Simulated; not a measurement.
C5H4F2N2 at 2 levels of theory: results, times and hardware

C5H4F2N2 (SMILES N#CC1CN=CC1(F)F) has 13 atoms, and is taken here as neutral and with spin multiplicity 1. A run at the r²SCAN-D4/def2-SVP level (146 basis functions) finished in 2.5 s, on 4 threads of an Arm Neoverse V1. Every run below took under ten seconds.

Neighbour distances: C–F 1.36 Å, C–N 1.14 to 1.43 Å, C–C 1.44 to 1.56 Å, C–H 1.08 to 1.09 Å. Single points, computed with an electronic-structure code. Each run used 4 threads of an Arm Neoverse V1.

Method     Basis                     Energy (hartree)  Wall time  Notes
r²SCAN-D4  def2-SVP (146 functions)  −501.44758        2.5 s      no search from other starts
HF         STO-3G (49 functions)     −492.87738        0.24 s

No cost ratio is given, since the runs differ in settings.

The r²SCAN-D4/def2-SVP run was launched with:
    dft run input.yaml --threads 4 --pin off --max-ram 7830MiB --events-out events.jsonl --progress --plain --runs-dir runs

Times are wall-clock times, each measured once on a host shared with other jobs, which makes it rough. The times of the program are those of a development build of December 2026. Unless noted, its times include a search for a lower state from other starts. The results hold for the settings shown, and need not be converged.
